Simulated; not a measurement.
The cost of calculations on B2H4S2

B2H4S2 (SMILES BSBS) has 8 atoms, and is taken here as neutral and with spin multiplicity 1. A run at the CCSD(T)/def2-TZVPP level (202 basis functions) took 35 s, on 2 threads of an Intel Xeon Platinum 8124M. Every run below took under a minute.

Neighbour distances: B–S 1.78 to 1.82 Å, S–H 1.34 Å, B–H 1.19 Å. Single points, computed with an electronic-structure code. Each run used 2 threads of an Intel Xeon Platinum 8124M.

Method     Basis                       Energy (hartree)  Correlation energy (hartree)  HOMO–LUMO gap (eV)  Dipole (D)  Wall time  Notes
LDA        def2-TZVPP (202 functions)  −845.24379        –                             4.00                –           1.2 s
BLYP-D4    def2-TZVPP (202 functions)  −848.56235        –                             4.10                –           1.9 s
B97M-V     def2-TZVPP (202 functions)  −848.40729        –                             4.70                –           7.0 s
r²SCAN-D4  def2-TZVPP (202 functions)  −848.49606        –                             4.62                1.46        3.8 s      also forces
HSE06-D4   def2-TZVPP (202 functions)  −848.21846        –                             5.32                –           3.1 s
PBE0-D4    def2-TZVPP (202 functions)  −848.23757        –                             6.09                –           2.8 s
revPBE0    def2-TZVPP (202 functions)  −848.43883        –                             –                   –           2.5 s
B2PLYP     def2-TZVPP (202 functions)  −848.27629        –                             –                   –           4.4 s      12 frozen orbitals
MP2        def2-QZVPP (374 functions)  −847.48425        −0.59801                      –                   –           15 s       12 frozen orbitals
RPA@PBE    def2-TZVPP (202 functions)  −847.79713        −0.98365                      –                   –           3.7 s      12 frozen orbitals
CCSD(T)    def2-TZVPP (202 functions)  −847.49757        −0.63579                      –                   –           35 s       12 frozen orbitals

With matching settings and hardware, B2PLYP/def2-TZVPP took about 3.7 times as long as LDA/def2-TZVPP, RPA@PBE/def2-TZVPP about 3.1 times and CCSD(T)/def2-TZVPP about 29 times. No ratio to LDA/def2-TZVPP is drawn for r²SCAN-D4/def2-TZVPP or MP2/def2-QZVPP, since the runs differ in settings.

The CCSD(T)/def2-TZVPP run was launched with:
    dft run in.yaml --threads 2 --pin off --events-out ev --progress --plain --max-ram 4352MiB

Times are wall-clock times, each measured once on a shared host, where other jobs can slow it. The times of the program are those of a development build of December 2026. Unless noted, its times include a search for a lower state from other starts. Results belong to these settings; their convergence is not shown here.
